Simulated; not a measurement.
# The cost of calculations on PdTe2

PdTe2 has 3 atoms, and is taken here as neutral and with spin multiplicity 5, which need not be its ground state. A run at the RPA@PBE/def2-TZVP level (140 basis functions) took 6.5 s, on 4 threads of an Arm Neoverse V1, building on an earlier run. Every run below took under a minute.

Neighbour distances: Te–Te 3.41 Å, Pd–Te 2.55 Å. Single points, run with an electronic-structure code. Settings: def2-TZVP (140 functions); unrestricted; no search from other starts; core potential; started from an earlier run. Each one ran with 4 threads of an Arm Neoverse V1.

| Method | Energy (hartree) | Correlation energy (hartree) | Wall time | Notes |
| --- | --- | --- | --- | --- |
| BLYP-D4 | −663.86689 | – | 3.2 s |  |
| PBE-D4 | −663.99853 | – | 3.3 s |  |
| B97M-V | −663.93925 | – | 13 s |  |
| r²SCAN-D4 | −664.23703 | – | 7.0 s |  |
| LC-ωPBE | −664.03219 | – | 11 s |  |
| PBE0-D4 | −663.98815 | – | 6.0 s |  |
| r²SCANh-D4 | −664.19137 | – | 7.5 s |  |
| B2PLYP | −663.46824 | – | 10 s | 8 frozen orbitals |
| MP2 | −662.42316 | −1.34127 | 5.5 s | 8 frozen orbitals |
| RPA@PBE | −662.78028 | −1.78497 | 6.5 s | 8 frozen orbitals |

No ratio to PBE-D4 is drawn for the higher levels, because of a start from an earlier run.

The RPA@PBE run was launched with `dft run in.yaml --threads 4 --pin off --events-out ev --progress --plain --max-ram 3916MiB`.

Each time is the wall time of a single run on a host shared with other jobs, which makes it rough. The times of the program are those of a development build of December 2026. Results belong to these settings; their convergence is not shown here.
